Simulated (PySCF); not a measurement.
How long does B3LYP take for AuHO?

AuHO has 3 atoms, and is taken here as neutral and with spin multiplicity 1. A run at the B3LYP-D3(BJ)/ma-def2-TZVP level (85 basis functions) needed 1.4 s in PySCF, on 1 thread of an Arm Neoverse V1. Every run below took under ten seconds.

Neighbour distances: Au–O 1.97 Å, O–H 0.97 Å. Single points, run with PySCF 2.14.0 (with in-house routines). Settings: ma-def2-TZVP (85 functions); density fitting; core potential. Hardware for each run: 1 thread of an Arm Neoverse V1.

Method         Energy (hartree)  HOMO–LUMO gap (eV)  Dipole (D)  Wall time
OPBE           −211.81836        1.88                2.67        2.7 s
PBE-D3(BJ)     −211.52359        1.69                2.51        2.7 s
r²SCAN-D3(BJ)  −211.57571        2.19                2.68        4.4 s
HF             −210.22304        9.85                4.63        0.40 s
B3LYP-D3(BJ)   −211.60895        3.59                2.93        1.4 s
HSE06          −211.47170        3.36                3.06        3.3 s
PBE0-D3(BJ)    −211.46748        4.15                3.09        1.4 s

No ratio to PBE-D3(BJ) is drawn for the higher levels, because of different settings or a very short run.

Times are wall-clock times, each measured once on a shared host, where other jobs can slow it. Results belong to these settings; their convergence is not shown here.
